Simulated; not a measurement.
# LiAsF6 at 2 levels of theory: results, times and hardware

The system is a crystal of composition LiAsF6. A relaxation of cell and atoms at the r²SCAN+rVV10 level (8 atoms, 8×4×4 k mesh) needed 3.9 min, on 4 threads of an Arm Neoverse V1.

Starting cell: 8 atoms, space group Amm2, edges of 3.103, 6.477 and 6.477 Å, angles of 56.7°, 90° and 90°, 13.60 Å³ per atom. Relaxation of cell and atoms, run with an electronic-structure code. Settings: plane waves to 500 eV with PAW; an 8×4×4 k mesh; no spin polarisation. r²SCAN+rVV10 took 3.9 min on 4 threads of an Arm Neoverse V1. Result: relaxed volume 12.04 Å³/atom, gap 0.10 eV.

Starting cell: 8 atoms, space group Amm2, edges of 3.941, 5.040 and 5.040 Å, angles of 63.3°, 90° and 90°, 11.18 Å³ per atom. Relaxation of cell and atoms, computed with an electronic-structure code. Settings: plane waves to 420 eV with PAW; a 6×6×6 k mesh; no spin polarisation. PBEsol took 4.9 min on 4 threads of an Arm Neoverse V1. Result: relaxed volume 13.60 Å³/atom, no gap.

The r²SCAN+rVV10 run was launched with `dft run input.yaml --threads 4 --pin off --max-ram 4608MiB --backend cpu --events-out ev --progress --plain --runs-dir out`.

Times are wall-clock times, each measured once on a shared host, where other jobs can slow it. The times of the program are those of a development build of December 2026. Gaps are read on the k mesh, which can miss the band edges. Results belong to these settings; their convergence is not shown here.
